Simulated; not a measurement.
# SiH3O2 at 6 levels of theory: results, times and hardware

SiH3O2 has 6 atoms, and is taken here with a charge of −1 and with spin multiplicity 1. A run at the CCSD(T)/def2-TZVPPD level (179 basis functions) needed 33 s, on 2 threads of an Arm Neoverse V2.

Neighbour distances: Si–O 1.74 to 1.75 Å, Si–H 1.56 Å, O–H 0.96 Å. Single points, computed with an electronic-structure code. Settings: def2-TZVPPD (179 functions). Each one ran with 2 threads of an Arm Neoverse V2.
- PBE-D4: 1.4 s; energy −441.60226 hartree
- r²SCAN-D4: 3.1 s; energy −441.80404 hartree
- B3LYP-D4: 2.0 s; energy −441.93964 hartree
- PBE0-D4: 1.9 s; energy −441.62307 hartree, HOMO–LUMO gap 3.65 eV
- ωB97M-V: 7.5 s; energy −441.84182 hartree
- CCSD(T) (7 frozen orbitals): 33 s; energy −441.20958 hartree, correlation energy −0.67020 hartree

On like hardware and at like settings, r²SCAN-D4 took about 2.2 times as long as PBE-D4, ωB97M-V about 5.4 times and CCSD(T) about 23 times. The highest filled level lies above zero in at least one run, where the extra charge is then held only by the finite basis.

The CCSD(T) run was launched with `dft run in.yaml --threads 2 --pin off --events-out ev --progress --plain --max-ram 4352MiB`.

Times are wall-clock times, each measured once on a host shared with other jobs, which makes it rough. The program was a development build of December 2026, and later builds may differ in speed. Unless noted, its times include a search for a lower state from other starts. Results belong to these settings; their convergence is not shown here.
